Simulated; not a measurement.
Si63Sb: results and run times by method

The system is a supercell of composition Si63Sb with a charge of +1 per cell. A run at the PBE0 level (64 atoms, 1×1×1 shifted k mesh) needed 28 s, on one NVIDIA H100 GPU and 2 threads of an AMD EPYC 7R13 (Zen 3).

Cell: 64 atoms, edges of 10.866 Å, angles of 90°, 20.04 Å³ per atom. Single points with forces, populations and analysis of states, run with an electronic-structure code. Settings: a 1×1×1 shifted k mesh; no spin polarisation; symmetry off. Hardware for each run: one NVIDIA H100 GPU and 2 threads of an AMD EPYC 7R13 (Zen 3).

Method  Basis        Gap (eV)  Largest force (eV/Å)  Wall time
LDA     PAW, 420 eV  1.00      0.053                 5.2 s
PBE     PAW, 420 eV  1.11      0.052                 4.7 s
r²SCAN  PAW, 500 eV  1.33      0.076                 8.1 s
PBE0    PAW, 420 eV  2.43      0.120                 28 s

No ratio to PBE is drawn for r²SCAN or PBE0, because of different settings or a GPU on a shared host. The gap is 1.32 eV wider with PBE0 than with PBE.

Starting cell: 64 atoms, edges of 10.866 Å, angles of 90°, 20.04 Å³ per atom. Its atoms' positions may differ from those above. Relaxation of the atoms, computed with an electronic-structure code. Further output: populations and analysis of states. Settings: plane waves to 420 eV with PAW; a 1×1×1 shifted k mesh; no spin polarisation; symmetry off. HSE06 took 16 s on one NVIDIA GB200 GPU and 8 threads of an Arm Neoverse V2. Result: gap 1.75 eV.

The PBE0 run was launched with:
    dft run in.yaml --threads 2 --pin off --max-ram 19000MiB --runs-dir r --events-out ev --progress --plain --backend cuda --devices 0, --max-vram 18GiB

Times are wall-clock times, each measured once on a shared host, where other jobs can slow it. Other jobs may have used the GPU too. The times of the program are those of a development build of December 2026. Gaps lie between the cell's highest filled and lowest empty level on the k mesh. Results belong to these settings; their convergence is not shown here.
